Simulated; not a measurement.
# Tl3S at 3 levels of theory: results, times and hardware

The system is a crystal of composition Tl3S. A run at the PBE0 level (4 atoms, 5×5×5 k mesh) finished in 89 s, on 2 threads of an Arm Neoverse V1. Every run below took under five minutes.

Cell: 4 atoms, space group I4/mmm, edges of 6.124 Å, angles of 134.8°, 134.8° and 65.8°, 28.42 Å³ per atom. Single points with forces and stress, run with an electronic-structure code. Settings: no spin polarisation.

| Method | Basis | k mesh | Gap (eV) | Pressure (GPa) | Largest force (eV/Å) | Wall time | Hardware | Notes |
| --- | --- | --- | --- | --- | --- | --- | --- | --- |
| PBE | PAW, 420 eV | 5×5×5 | none | −0.1 | 0.000 | 1.6 s | 2 threads, Arm Neoverse V1 |  |
| r²SCAN | PAW, 580 eV | 4×1×3 | none | −0.9 | 0.101 | 20 s | 1 thread, Arm Neoverse N1 |  |
| PBE0 | PAW, 420 eV | 5×5×5 | none | −1.1 | 0.000 | 89 s | 2 threads, Arm Neoverse V1 | also fields on a grid |

No ratio to PBE is drawn for r²SCAN or PBE0, since the runs differ in hardware or settings.

The PBE0 run was launched with `dft run input.yaml --threads 2 --pin off --max-ram 5632MiB --backend cpu --events-out ev --progress --plain --runs-dir out`.

Times are wall-clock times, each measured once on a shared host, where other jobs can slow it. The times of the program are those of a development build of December 2026. The 4×1×3 mesh is coarse, and a denser one would cost more. The results hold for the settings shown, and need not be converged.
